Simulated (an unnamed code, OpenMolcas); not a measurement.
# GeNH3Cl at 11 levels of theory: results, times and hardware

GeNH3Cl (SMILES [NH2][GeH][Cl]) has 6 atoms, and is taken here as neutral and with spin multiplicity 4, which need not be its ground state. A run at the CCSD(T)/cc-pVDZ level (74 basis functions) took 68 s in the unnamed code, on 1 thread of an Arm Neoverse V1.

Neighbour distances: Ge–Cl 2.17 Å, Ge–N 1.84 Å, Ge–H 1.56 Å, N–H 1.01 Å. Single points, computed with the unnamed code. Settings: cc-pVDZ (74 functions); unrestricted. Each one ran with 1 thread of an Arm Neoverse V1.

| Method | Energy (hartree) | Correlation energy (hartree) | Wall time | Notes |
| --- | --- | --- | --- | --- |
| BLYP | −2593.54375 | – | 19 s |  |
| PBE | −2592.94506 | – | 20 s |  |
| r²SCAN | −2593.44291 | – | 94 s |  |
| HF | −2590.84083 | – | 13 s |  |
| B3LYP | −2593.56815 | – | 38 s |  |
| HSE06 | −2593.02375 | – | 48 s |  |
| ωB97M-V | −2593.33037 | – | 4.0 min |  |
| PBE-QIDH | −2592.52061 | – | 22 s | 15 frozen orbitals |
| MP2 | −2591.21157 | −0.37074 | 16 s | 15 frozen orbitals |
| RPA@PBE | −2591.46323 | −0.70771 | 36 s | 15 frozen orbitals |
| CCSD(T) | −2591.26435 | −0.42352 | 68 s | 15 frozen orbitals |

No ratio to PBE is drawn for the higher levels, because of different settings or searches for a lower state. MP2 gives 88 % of the correlation energy of CCSD(T).

The geometry is the same as above. Single points, run with OpenMolcas 26.06. Settings: cc-pVDZ (74 functions). Hardware for each run: 1 thread of an Arm Neoverse V2.

| Method | Energy (hartree) | Dipole (D) | Notes |
| --- | --- | --- | --- |
| PBE | −2592.94506 | 3.37 | unrestricted |
| r²SCAN | −2593.44283 | 3.67 | unrestricted |
| HF | −2590.84083 | 5.04 | unrestricted |
| B3LYP | −2593.56815 | 3.02 | unrestricted |
| CCSD(T) | −2591.26432 | – | 15 frozen orbitals; restricted open-shell |

The CCSD(T) (unnamed code) run was launched with `dft run run.yaml --threads 1 --pin off --max-ram 3480MiB --events-out events.jsonl --progress --plain --runs-dir runs`.

Each time is the wall time of a single run on a host shared with other jobs, which makes it rough. The times of the unnamed code are those of a development build of December 2026. Unless noted, its times include a search for a lower state from other starts. Results belong to these settings; their convergence is not shown here.
